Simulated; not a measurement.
# GaSiSO at 2 levels of theory: results, times and hardware

GaSiSO (SMILES O=[Si][S][Ga]) has 4 atoms, and is taken here as neutral and with spin multiplicity 2. A run at the r²SCAN-D4/def2-SVP level (82 basis functions) needed 2.7 s, on 1 thread of an Intel Xeon 6975P-C (Granite Rapids). Every run below took under a minute.

Neighbour distances: Ga–S 2.45 Å, Si–S 2.15 Å, Si–O 1.52 Å. Single points, computed with an electronic-structure code. Settings: unrestricted. Each run used 1 thread of an Intel Xeon 6975P-C (Granite Rapids).

| Method | Basis | Energy (hartree) | Wall time | Notes |
| --- | --- | --- | --- | --- |
| r²SCAN-D4 | def2-SVP (82 functions) | −2687.18342 | 2.7 s | no search from other starts |
| HF | STO-3G (41 functions) | −2653.57115 | 15 s |  |

No cost ratio is given, since the runs differ in settings. ⟨S²⟩ of the unrestricted determinant reaches 1.84, against 0.75 for a pure spin state.

The r²SCAN-D4/def2-SVP run was launched with `dft run input.yaml --threads 1 --pin off --max-ram 2610MiB --events-out events.jsonl --progress --plain --runs-dir runs`.

Each time is the wall time of a single run on a shared host, where other jobs can slow it. The times of the program are those of a development build of December 2026. Unless noted, its times include a search for a lower state from other starts. The results hold for the settings shown, and need not be converged.
